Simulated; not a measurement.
# What PBE and r²SCAN cost for Pt3Se2S

The system is a crystal of composition Pt3Se2S. A run at the r²SCAN level (6 atoms, 8×8×8 k mesh) needed 65 s, on 1 thread of an Intel Xeon Platinum 8488C (Sapphire Rapids). Every run below took under five minutes.

Starting cell: 6 atoms, space group Fmm2, edges of 7.125, 6.697 and 4.436 Å, angles of 76.6°, 66.1° and 37.3°, 19.27 Å³ per atom. Relaxation of cell and atoms, run with an electronic-structure code. Settings: plane waves to 420 eV with PAW; an 8×8×8 k mesh; no spin polarisation. PBE took 4.5 min on 1 thread of an Intel Xeon Platinum 8488C (Sapphire Rapids). Result: relaxed volume 19.42 Å³/atom, no gap.

Another cell: 6 atoms, space group Fmm2, edges of 7.109, 6.667 and 4.469 Å, angles of 76.5°, 65.8° and 37.7°, 19.42 Å³ per atom. Single point with forces and stress, run with an electronic-structure code. Settings: plane waves to 500 eV with PAW; an 8×8×8 k mesh; no spin polarisation. r²SCAN took 65 s on 1 thread of an Intel Xeon Platinum 8488C (Sapphire Rapids). Result: no gap, pressure −2.7 GPa, largest force 0.358 eV/Å.

The r²SCAN run was launched with `dft run input.yaml --threads 1 --pin off --max-ram 2560MiB --backend cpu --events-out ev --progress --plain --runs-dir out`.

Times are wall-clock times, each measured once on a host shared with other jobs, which makes it rough. The times of the program are those of a development build of December 2026. The results hold for the settings shown, and need not be converged.
